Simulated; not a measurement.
C4H4F2S: results and run times by method

C4H4F2S (SMILES FC1=CSCC1F) has 11 atoms, and is taken here as neutral and with spin multiplicity 1. A run at the CCSD(T)/def2-SVP level (122 basis functions) needed 32 s, on 2 threads of an Arm Neoverse V1.

Neighbour distances: C–S 1.76 to 1.85 Å, C–F 1.34 to 1.39 Å, C–C 1.34 to 1.53 Å, C–H 1.09 to 1.10 Å. Single points, computed with an electronic-structure code. Each one ran with 2 threads of an Arm Neoverse V1.

Method   Basis                       Energy (hartree)  Correlation energy (hartree)  Wall time  Notes
MP2      def2-TZVPP (284 functions)  −751.63363        −1.30717                      15 s       11 frozen orbitals
CCSD(T)  def2-SVP (122 functions)    −750.86336        −1.10257                      32 s       11 frozen orbitals

No ratio is drawn from the two times, since the runs differ in settings.

Another geometry was used too. Neighbour distances: C–S 1.74 to 1.84 Å, C–F 1.34 to 1.39 Å, C–C 1.33 to 1.52 Å, C–H 1.07 to 1.10 Å. Single point, computed with an electronic-structure code. Settings: def2-SVP (122 functions); no search from other starts. r²SCAN-D4 took 3.6 s on 2 threads of an Arm Neoverse V1. Result: energy −752.07855 hartree.

The CCSD(T)/def2-SVP run was launched with:
    dft run input.yaml --threads 2 --pin off --max-ram 4350MiB --events-out events.jsonl --progress --plain --runs-dir runs

Each time is the wall time of a single run on a host shared with other jobs, which makes it rough. The program was a development build of December 2026, and later builds may differ in speed. Unless noted, its times include a search for a lower state from other starts. The results hold for the settings shown, and need not be converged.
